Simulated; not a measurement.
What PBE and PBE0 cost for BH3O3

BH3O3 has 7 atoms, and is taken here with a charge of −1 and with spin multiplicity 2. A run at the PBE0-D4/def2-TZVPD level (184 basis functions) needed 8.0 s, on 2 threads of an Arm Neoverse V2, building on an earlier run.

Neighbour distances: O–O 1.40 Å, B–O 1.31 to 1.58 Å, O–H 0.98 to 0.99 Å, B–H 1.19 Å. Single points, run with an electronic-structure code. Settings: def2-TZVPD (184 functions); unrestricted; no search from other starts; started from an earlier run. Hardware for each run: 2 threads of an Arm Neoverse V2.

Method     Energy (hartree)  Wall time
PBE-D4     −252.06179        7.0 s
r²SCAN-D4  −252.19541        14 s
PBE0-D4    −252.04597        8.0 s

No ratio to PBE-D4 is drawn for r²SCAN-D4 or PBE0-D4, because of a start from an earlier run. The highest filled level lies above zero in at least one run, where the extra charge is then held only by the finite basis.

The PBE0-D4 run was launched with:
    dft run in.yaml --threads 2 --pin off --events-out ev --progress --plain --max-ram 4352MiB

Times are wall-clock times, each measured once on a shared host, where other jobs can slow it. The times of the program are those of a development build of December 2026. Results belong to these settings; their convergence is not shown here.
